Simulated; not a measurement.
# What PBE and PBE0 cost for IrO2

IrO2 has 3 atoms, and is taken here as neutral and with spin multiplicity 2. A run at the PBE0-D4/def2-TZVP level (102 basis functions) took 2.9 s, on 4 threads of an Arm Neoverse V2, building on an earlier run. Every run below took under ten seconds.

Neighbour distances: Ir–O 1.89 Å, O–O 1.35 Å. Single points, run with an electronic-structure code. Settings: def2-TZVP (102 functions); unrestricted; no search from other starts; core potential; started from an earlier run. Each run used 4 threads of an Arm Neoverse V2.

| Method | Energy (hartree) | Dipole (D) | Wall time | Notes |
| --- | --- | --- | --- | --- |
| PBE-D4 | −254.59582 | 2.52 | 1.2 s | also forces |
| r²SCAN-D4 | −254.65697 | – | 5.5 s |  |
| PBE0-D4 | −254.50387 | – | 2.9 s |  |
| r²SCAN0-D4 | −254.54382 | – | 6.5 s |  |
| r²SCANh-D4 | −254.61084 | – | 6.0 s |  |

No ratio to PBE-D4 is drawn for the higher levels, since the runs differ in settings.

The PBE0-D4 run was launched with `dft run in.yaml --threads 4 --pin off --events-out ev --progress --plain --max-ram 3916MiB`.

Each time is the wall time of a single run on a host shared with other jobs, which makes it rough. The times of the program are those of a development build of December 2026. The results hold for the settings shown, and need not be converged.
